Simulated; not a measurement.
# The cost of calculations on C2H7BrGe

C2H7BrGe has 11 atoms, and is taken here with a charge of +1 and with spin multiplicity 2. A run at the CCSD(T)/def2-SVP level (127 basis functions) needed 55 s, on 4 threads of an Arm Neoverse V2, building on an earlier run.

Neighbour distances: Ge–Br 2.35 Å, Ge–C 1.96 Å, Ge–H 1.54 Å, C–H 1.10 Å. Single points, computed with an electronic-structure code. Settings: unrestricted; no search from other starts; started from an earlier run. Hardware for each run: 4 threads of an Arm Neoverse V2.
- PBE-D4 (def2-TZVP, 200 functions): 7.0 s; energy −4730.50553 hartree
- r²SCAN-D4 (def2-TZVP, 200 functions): 16 s; energy −4731.24200 hartree
- PBE0-D4 (def2-TZVP, 200 functions): 12 s; energy −4730.65666 hartree
- CCSD(T) (def2-SVP, 127 functions; 20 frozen orbitals): 55 s; energy −4727.46690 hartree, correlation energy −0.79062 hartree

No ratio to PBE-D4/def2-TZVP is drawn for r²SCAN-D4/def2-TZVP, PBE0-D4/def2-TZVP or CCSD(T)/def2-SVP, because of different settings or a start from an earlier run.

The CCSD(T)/def2-SVP run was launched with `dft run in.yaml --threads 4 --pin off --events-out ev --progress --plain --max-ram 3916MiB`.

Times are wall-clock times, each measured once on a host shared with other jobs, which makes it rough. The times of the program are those of a development build of December 2026. Results belong to these settings; their convergence is not shown here.
